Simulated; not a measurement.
# What PBE and CCSD(T) cost for TaSi3NH10O3

TaSi3NH10O3 has 18 atoms, and is taken here as neutral and with spin multiplicity 1. A run at the CCSD(T)/def2-SVP level (192 basis functions) needed 3.7 s, on one NVIDIA H100 GPU and 2 threads of an AMD EPYC 7R13 (Zen 3), building on an earlier run. Every run below took under a minute.

Neighbour distances include: Ta–O 1.93 Å, Ta–N 1.79 Å, Si–O 1.69 Å, Si–H 1.50 to 1.51 Å. Single points, run with an electronic-structure code. Settings: no search from other starts; core potential; started from an earlier run. Each run used one NVIDIA H100 GPU and 2 threads of an AMD EPYC 7R13 (Zen 3).

| Method | Basis | Energy (hartree) | Correlation energy (hartree) | HOMO–LUMO gap (eV) | Dipole (D) | Wall time | Notes |
| --- | --- | --- | --- | --- | --- | --- | --- |
| PBE-D4 | def2-TZVP (335 functions) | −1211.69534 | – | 4.96 | – | 12 s |  |
| revPBE-D4 | def2-TZVP (335 functions) | −1212.23794 | – | 5.03 | – | 8.0 s |  |
| r²SCAN-D4 | def2-TZVP (335 functions) | −1212.23546 | – | 5.49 | – | 13 s |  |
| CAM-B3LYP-D4 | def2-TZVP (335 functions) | −1212.31451 | – | 9.30 | – | 10 s |  |
| LC-ωPBE | def2-TZVP (335 functions) | −1211.98458 | – | 11.86 | – | 13 s |  |
| PBE0-D4 | def2-TZVP (335 functions) | −1211.73137 | – | 7.08 | 0.16 | 10 s | also forces |
| MP2 | def2-TZVP (335 functions) | −1210.17608 | −1.62688 | – | – | 4.6 s | 19 frozen orbitals |
| RPA@PBE | def2-TZVP (335 functions) | −1210.99040 | −2.58280 | – | – | 10 s | 19 frozen orbitals |
| CCSD(T) | def2-SVP (192 functions) | −1209.28072 | −1.41546 | – | – | 3.7 s | 19 frozen orbitals |

No ratio to PBE-D4/def2-TZVP is drawn for the higher levels, because of different settings or a start from an earlier run.

The CCSD(T)/def2-SVP run was launched with `dft run in.yaml --threads 2 --pin off --events-out ev --progress --plain --max-ram 32768MiB --backend cuda --devices 0, --max-vram 18GiB`.

Times are wall-clock times, each measured once on a host shared with other jobs, which makes it rough. Other jobs may have used the GPU too. The program was a development build of December 2026, and later builds may differ in speed. The results hold for the settings shown, and need not be converged.
